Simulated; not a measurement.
How long does PBE0 take for C4H14Ge2N2?

C4H14Ge2N2 has 22 atoms, and is taken here as neutral and with spin multiplicity 3, which need not be its ground state. A run at the PBE0-D4/def2-TZVP level (366 basis functions) finished in 81 s, on 4 threads of an Arm Neoverse V1.

Neighbour distances include: Ge–Ge 2.73 Å, Ge–N 1.88 Å, Ge–C 1.97 Å, N–H 1.03 Å. Single points, run with an electronic-structure code. Settings: def2-TZVP (366 functions); unrestricted; no search from other starts. Hardware for each run: 4 threads of an Arm Neoverse V1.

Method     Energy (hartree)  Wall time  Notes
PBE-D4     −4423.39270       45 s       started from an earlier run
r²SCAN-D4  −4424.18721       41 s       started from an earlier run
PBE0-D4    −4423.51899       81 s

No ratio to PBE-D4 is drawn for r²SCAN-D4 or PBE0-D4, because of different settings or a start from an earlier run.

The PBE0-D4 run was launched with:
    dft run in.yaml --threads 4 --pin off --events-out ev --progress --plain --max-ram 6963MiB

Times are wall-clock times, each measured once on a host shared with other jobs, which makes it rough. The times of the program are those of a development build of December 2026. Results belong to these settings; their convergence is not shown here.
